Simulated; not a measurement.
The cost of calculations on CdSiH4SO

CdSiH4SO (SMILES [SiH3][O][Cd][SH]) has 8 atoms, and is taken here as neutral and with spin multiplicity 1. A run at the CCSD(T)/def2-TZVPP level (227 basis functions) finished in 3.3 min, on 4 threads of an Arm Neoverse V2.

Neighbour distances include: Cd–S 2.31 Å, Cd–O 1.96 Å, Si–O 1.62 Å, S–H 1.34 Å. Single points, computed with an electronic-structure code. Settings: core potential. Each run used 4 threads of an Arm Neoverse V2.

Method     Basis                       Energy (hartree)  Correlation energy (hartree)  HOMO–LUMO gap (eV)  Dipole (D)  Wall time  Notes
LDA        def2-TZVPP (227 functions)  −929.82054        –                             3.67                –           1.1 s
revPBE-D4  def2-TZVPP (227 functions)  −933.11543        –                             3.83                –           1.9 s
B97M-V     def2-TZVPP (227 functions)  −933.00765        –                             4.18                –           9.5 s
r²SCAN-D4  def2-TZVPP (227 functions)  −933.17968        –                             4.28                1.45        4.7 s      also forces
HSE06-D4   def2-TZVPP (227 functions)  −932.84406        –                             5.09                –           3.0 s
PBE0-D4    def2-TZVPP (227 functions)  −932.86294        –                             5.85                –           2.6 s
ωB97X-V    def2-TZVPP (227 functions)  −933.05103        –                             10.15               –           7.5 s
B2PLYP     def2-TZVPP (227 functions)  −932.83414        –                             –                   –           5.0 s      11 frozen orbitals
MP2        def2-QZVPP (405 functions)  −932.07389        −1.38363                      –                   –           14 s       11 frozen orbitals
RPA@PBE    def2-TZVPP (227 functions)  −932.45185        −1.85978                      –                   –           4.6 s      11 frozen orbitals
CCSD(T)    def2-TZVPP (227 functions)  −931.96196        −1.30035                      –                   –           3.3 min    11 frozen orbitals

At the same numerical settings on the same kind of machine, B2PLYP/def2-TZVPP took about 4.7 times as long as LDA/def2-TZVPP, RPA@PBE/def2-TZVPP about 4.3 times and CCSD(T)/def2-TZVPP about 190 times. No ratio to LDA/def2-TZVPP is drawn for r²SCAN-D4/def2-TZVPP or MP2/def2-QZVPP, since the runs differ in settings.

The CCSD(T)/def2-TZVPP run was launched with:
    dft run in.yaml --threads 4 --pin off --events-out ev --progress --plain --max-ram 10444MiB

Each time is the wall time of a single run on a host shared with other jobs, which makes it rough. The program was a development build of December 2026, and later builds may differ in speed. Unless noted, its times include a search for a lower state from other starts. Results belong to these settings; their convergence is not shown here.
